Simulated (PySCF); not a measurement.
# How long does PBE0 take for BSi2H5Cl2F?

BSi2H5Cl2F (SMILES F[B-](Cl)(Cl)[SiH2][SiH3]) has 11 atoms, and is taken here with a charge of −1 and with spin multiplicity 1. An NMR calculation at the PBE0/pcSseg-1 level (155 basis functions) needed 13 s in PySCF, on 1 thread of an Arm Neoverse V1.

Neighbour distances include: Si–Si 2.35 Å, B–Cl 1.90 Å, B–Si 2.05 Å, B–F 1.39 Å. NMR calculation, run with PySCF 2.14.0 (with in-house routines). Settings: pcSseg-1 (155 functions); density fitting. PBE0 took 13 s on 1 thread of an Arm Neoverse V1. Result: mean H shielding 28.16 ppm, HOMO–LUMO gap 7.19 eV.

The geometry is the same as above. Single point, computed with PySCF 2.14.0 (with in-house routines). Settings: ma-def2-SVP (149 functions); density fitting. ωB97X-D3(BJ) took 7.3 s on 1 thread of an Arm Neoverse V1. Result: energy −1626.86139 hartree, HOMO–LUMO gap 9.40 eV.

Times are wall-clock times, each measured once on a shared host, where other jobs can slow it. Results belong to these settings; their convergence is not shown here.
